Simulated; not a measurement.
# MoSe4 at 5 levels of theory: results, times and hardware

MoSe4 has 5 atoms, and is taken here as neutral and with spin multiplicity 5, which need not be its ground state. A run at the MP2/def2-TZVP level (232 basis functions) needed 25 s, on 4 threads of an Arm Neoverse V2, building on an earlier run.

Neighbour distances: Mo–Se 2.33 to 2.56 Å, Se–Se 2.30 Å. Single points, computed with an electronic-structure code. Settings: def2-TZVP (232 functions); unrestricted; no search from other starts; core potential; started from an earlier run. Each one ran with 4 threads of an Arm Neoverse V2.
- LDA: 4.9 s; energy −9660.76041 hartree
- PBE-D4: 9.5 s; energy −9673.15078 hartree
- r²SCAN-D4: 24 s; energy −9674.53564 hartree
- PBE0-D4: 29 s; energy −9673.39093 hartree
- MP2 (36 frozen orbitals): 25 s; energy −9668.44712 hartree, correlation energy −1.44055 hartree

No ratio to PBE-D4 is drawn for r²SCAN-D4, PBE0-D4 or MP2, because of a start from an earlier run. ⟨S²⟩ of the unrestricted determinant reaches 6.44, against 6.00 for a pure spin state.

The MP2 run was launched with `dft run in.yaml --threads 4 --pin off --events-out ev --progress --plain --max-ram 4787MiB`.

Each time is the wall time of a single run on a shared host, where other jobs can slow it. The program was a development build of December 2026, and later builds may differ in speed. Results belong to these settings; their convergence is not shown here.
